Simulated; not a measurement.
# How long does r²SCAN take for NiGe3?

The system is a crystal of composition NiGe3. A run at the r²SCAN level (4 atoms, 12×12×12 k mesh) finished in 31 s, on 1 thread of an Arm Neoverse V1. Every run below took under a minute.

Cell: 4 atoms, space group Fm-3m, edges of 4.459 Å, angles of 60°, 15.67 Å³ per atom. Single points with forces and stress, run with an electronic-structure code. Settings: a 12×12×12 k mesh.
- PBEsol (plane waves to 420 eV with PAW; spin-polarised; also populations): 20 s on 1 thread of an Intel Xeon 6975P-C (Granite Rapids); no gap, pressure 0.0 GPa
- r²SCAN (plane waves to 500 eV with PAW; no spin polarisation): 31 s on 1 thread of an Arm Neoverse V1; no gap, pressure 1.6 GPa

No ratio is drawn from the two times, since the runs differ in hardware and settings.

The r²SCAN run was launched with `dft run input.yaml --threads 1 --pin off --max-ram 2560MiB --backend cpu --events-out ev --progress --plain --runs-dir out`.

Each time is the wall time of a single run on a host shared with other jobs, which makes it rough. The program was a development build of December 2026, and later builds may differ in speed. Some runs may not have reached the lowest state. The results hold for the settings shown, and need not be converged.
